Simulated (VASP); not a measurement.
# Timings for MgSnO2: PBE, HSE06 and more

The system is a crystal of composition MgSnO2. A run at the HSE06 level (8 atoms, 4×4×4 k mesh) needed 16 min in VASP, with 8 MPI ranks on an Intel Xeon Platinum 8488C (Sapphire Rapids).

Cell: 8 atoms, space group C2/c, edges of 5.433, 5.433 and 5.563 Å, angles of 115.7°, 115.7° and 88.2°, 16.35 Å³ per atom. Single points with forces and stress, run with VASP 6.6.1. Settings: plane waves to 520 eV with PAW (Mg, O, Sn_d); no spin polarisation.

| Method | k mesh | Gap (eV) | Pressure (GPa) | Largest force (eV/Å) | Wall time | Hardware | Notes |
| --- | --- | --- | --- | --- | --- | --- | --- |
| PBE | 4×4×4 | 1.07 | 0.3 | 0.019 | 18 s | 8 MPI ranks, Intel Xeon Platinum 8488C (Sapphire Rapids) |  |
| r²SCAN | 6×6×6 | 1.21 | −3.3 | 0.394 | 4.7 min | 4 MPI ranks, Intel Xeon Platinum 8559C (Emerald Rapids) |  |
| HSE06 | 4×4×4 | 1.61 | −3.3 | 0.665 | 16 min | 8 MPI ranks, Intel Xeon Platinum 8488C (Sapphire Rapids) | PRECFOCK = Fast |

No ratio to PBE is drawn for r²SCAN or HSE06, since the runs differ in hardware or settings. From PBE to HSE06 the gap goes from 1.07 to 1.61 eV. The time of HSE06 includes a first step with PBE, which took 18 s.

Each step of the HSE06 run was launched with `mpirun -np 8 vasp_std > vasp.out`.

Each time is the wall time of a single run on a host shared with other jobs, which makes it rough. Gaps are read on the k mesh, which can miss the band edges. Results belong to these settings; their convergence is not shown here.
